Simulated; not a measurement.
# What MP2 and CCSD(T) cost for C2H7CuSn

C2H7CuSn has 11 atoms, and is taken here as neutral and with spin multiplicity 1. A run at the CCSD(T)/def2-SVP level (120 basis functions) took 42 s, on 2 threads of an Arm Neoverse V2.

Neighbour distances include: Cu–Sn 2.49 Å, Cu–C 1.94 Å, C–C 1.53 Å, Sn–H 1.80 to 2.01 Å. Single points, computed with an electronic-structure code. Settings: core potential. Hardware for each run: 2 threads of an Arm Neoverse V2.

| Method | Basis | Energy (hartree) | Correlation energy (hartree) | Wall time | Notes |
| --- | --- | --- | --- | --- | --- |
| MP2 | def2-TZVPP (274 functions) | −1933.66144 | −1.60712 | 14 s | 11 frozen orbitals |
| CCSD(T) | def2-SVP (120 functions) | −1932.60615 | −0.87337 | 42 s | 11 frozen orbitals |

No ratio is drawn from the two times, since the runs differ in settings.

The CCSD(T)/def2-SVP run was launched with `dft run input.yaml --threads 2 --pin off --max-ram 4350MiB --events-out events.jsonl --progress --plain --runs-dir runs`.

Each time is the wall time of a single run on a shared host, where other jobs can slow it. The program was a development build of December 2026, and later builds may differ in speed. Unless noted, its times include a search for a lower state from other starts. The results hold for the settings shown, and need not be converged.
